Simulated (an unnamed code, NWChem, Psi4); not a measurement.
C2H4BrCl: results and run times by method

C2H4BrCl has 8 atoms, and is taken here with a charge of +1 and with spin multiplicity 2. A run at the CCSD(T)/cc-pVDZ level (93 basis functions) took 4.8 min in the unnamed code, on 1 thread of an Arm Neoverse V1.

Neighbour distances: C–Br 1.95 Å, C–Cl 1.77 Å, C–C 1.50 Å, C–H 1.09 Å. Single points, computed with the unnamed code. Settings: cc-pVDZ (93 functions); unrestricted. Hardware for each run: 1 thread of an Arm Neoverse V1.

Method    Energy (hartree)  Correlation energy (hartree)  Wall time  Notes
PBE       −3111.90055       –                             55 s
revPBE    −3112.25832       –                             49 s
r²SCAN    −3112.48326       –                             4.0 min
HF        −3109.59444       –                             29 s
HSE06     −3112.02172       –                             66 s
PBE0      −3112.02894       –                             52 s
ωB97M-V   −3112.35320       –                             5.2 min
PBE-QIDH  −3111.52252       –                             56 s       16 frozen orbitals
MP2       −3110.12177       −0.52733                      64 s       16 frozen orbitals
RPA@PBE0  −3110.36941       −0.81173                      92 s       16 frozen orbitals
CCSD(T)   −3110.18851       −0.59407                      4.8 min    16 frozen orbitals

No ratio to PBE is drawn for the higher levels, because of different settings or searches for a lower state. MP2 gives 89 % of the correlation energy of CCSD(T).

The geometry is the same as above. Single points, run with Psi4 1.11. Settings: cc-pVDZ (93 functions); unrestricted.

Method      Energy (hartree)  Correlation energy (hartree)  Notes
SVWN5       −3106.80423       –
r²SCAN      −3112.48338       –
HF          −3109.55348       –                             also forces
CAM-B3LYP   −3112.65270       –                             also forces
DSD-PBEP86  −3111.10388       –                             16 frozen orbitals; density fitting for correlation
MP2         −3110.11268       −0.55920                      16 frozen orbitals
MP3         −3110.14848       −0.59500                      16 frozen orbitals

No ratio to SVWN5 is drawn for the higher levels, since the runs differ in hardware and settings.

The geometry is the same as above. Single points, computed with NWChem 7.3.0. Settings: unrestricted.

Method  Basis                      Energy (hartree)  Notes
M06-2X  jorge-DZP (117 functions)  −3112.51724
B2PLYP  cc-pVDZ (93 functions)     −3111.89659       16 frozen orbitals

The CCSD(T)/cc-pVDZ run was launched with:
    dft run in.yaml --threads 1 --pin off --max-ram 3480MiB --events-out events.jsonl --progress --plain --runs-dir runs

Times are wall-clock times, each measured once on a shared host, where other jobs can slow it. The times of the unnamed code are those of a development build of December 2026. Unless noted, its times include a search for a lower state from other starts. Results belong to these settings; their convergence is not shown here.
